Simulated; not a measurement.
# What PBE and PBE0 cost for Al13N13H30

Al13N13H30 has 56 atoms, and is taken here as neutral and with spin multiplicity 1. A run at the PBE0-D4/def2-SVP level (566 basis functions) needed 4.3 s, on one NVIDIA H100 GPU and 2 threads of an AMD EPYC 7R13 (Zen 3), building on an earlier run.

Neighbour distances: Al–N 1.86 to 1.97 Å, Al–H 1.59 to 1.61 Å, N–H 1.03 Å. Single points, run with an electronic-structure code. Settings: def2-SVP (566 functions); no search from other starts; density fitting; started from an earlier run. Each run used one NVIDIA H100 GPU and 2 threads of an AMD EPYC 7R13 (Zen 3).

| Method | Energy (hartree) | HOMO–LUMO gap (eV) | Dipole (D) | Wall time | Notes |
| --- | --- | --- | --- | --- | --- |
| PBE-D4 | −3878.69307 | 4.48 | 11.37 | 7.0 s | also forces |
| r²SCAN-D4 | −3880.65396 | 5.22 | 11.76 | 9.1 s | also forces |
| PBE0-D4 | −3879.10147 | 6.57 | – | 4.3 s |  |

No ratio to PBE-D4 is drawn for r²SCAN-D4 or PBE0-D4, because of different settings or a start from an earlier run.

The PBE0-D4 run was launched with `dft run in.yaml --threads 2 --pin off --events-out ev --progress --plain --max-ram 22528MiB --backend cuda --devices 0, --max-vram 18GiB`.

Each time is the wall time of a single run on a host shared with other jobs, which makes it rough. Other jobs may have used the GPU too. The times of the program are those of a development build of December 2026. Results belong to these settings; their convergence is not shown here.
